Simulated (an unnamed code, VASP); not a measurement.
# NaTiPO5 at 2 levels of theory: results, times and hardware

The system is a periodic cell of composition NaTiPO5. A run at the r²SCAN level (32 atoms, 3×3×3 k mesh) took 44 s in the unnamed code, on 1 thread of an AMD EPYC 9R45 (Zen 5).

Cell: 32 atoms, space group Pnma, edges of 7.496, 6.548 and 7.817 Å, angles of 90°, 11.99 Å³ per atom. Single points with forces, stress, populations and field gradients, run with the unnamed code. Settings: a 3×3×3 k mesh; no spin polarisation. Each run used 1 thread of an AMD EPYC 9R45 (Zen 5).

| Method | Basis | Gap (eV) | Pressure (GPa) | Largest force (eV/Å) | Wall time |
| --- | --- | --- | --- | --- | --- |
| PBE | PAW, 420 eV | 2.85 | 0.0 | 0.311 | 20 s |
| r²SCAN | PAW, 500 eV | 3.23 | −5.3 | 0.534 | 44 s |

No ratio is drawn from the two times, since the runs differ in settings.

The cell is the same as above. Single point with forces, stress and field gradients, run with VASP 6.6.1. Settings: plane waves to 520 eV with PAW (Na_pv, O, P, Ti_sv); a 3×3×3 k mesh; no spin polarisation. r²SCAN result: gap 3.25 eV, pressure −5.6 GPa, largest force 0.639 eV/Å.

The forces show that the atoms are well away from equilibrium.

The r²SCAN (unnamed code) run was launched with `dft run input.yaml --threads 1 --pin off --max-ram 2560MiB --backend cpu --events-out ev --progress --plain --runs-dir out`.

Times are wall-clock times, each measured once on a host shared with other jobs, which makes it rough. The unnamed code was a development build of December 2026, and later builds may differ in speed. Gaps are read on the k mesh, which can miss the band edges. Results belong to these settings; their convergence is not shown here.
